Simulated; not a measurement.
# The cost of calculations on Ge14H24

Ge14H24 has 38 atoms, and is taken here with a charge of −1 and with spin multiplicity 2. A run at the PBE0-D4/def2-TZVP level (816 basis functions) took 80 s, on one NVIDIA H100 GPU and 4 threads of an AMD EPYC 7R13 (Zen 3). Every run below took under five minutes.

Neighbour distances: Ge–Ge 2.43 Å, Ge–H 1.54 to 1.55 Å. Single points, run with an electronic-structure code. Settings: def2-TZVP (816 functions); unrestricted; no search from other starts; density fitting. Each one ran with one NVIDIA H100 GPU and 4 threads of an AMD EPYC 7R13 (Zen 3).

| Method | Energy (hartree) | Wall time | Notes |
| --- | --- | --- | --- |
| PBE-D4 | −29088.34355 | 19 s | started from an earlier run |
| revPBE-D4 | −29090.59381 | 22 s | started from an earlier run |
| PBE0-D4 | −29089.11992 | 80 s |  |

No ratio to PBE-D4 is drawn for PBE0-D4, since the runs differ in settings. The highest filled level lies above zero in at least one run, where the extra charge is then held only by the finite basis.

The PBE0-D4 run was launched with `dft run in.yaml --threads 4 --pin off --events-out ev --progress --plain --max-ram 66560MiB --backend cuda --devices 0, --max-vram 37GiB`.

Each time is the wall time of a single run on a shared host, where other jobs can slow it. Other jobs may have used the GPU too. The program was a development build of December 2026, and later builds may differ in speed. The results hold for the settings shown, and need not be converged.
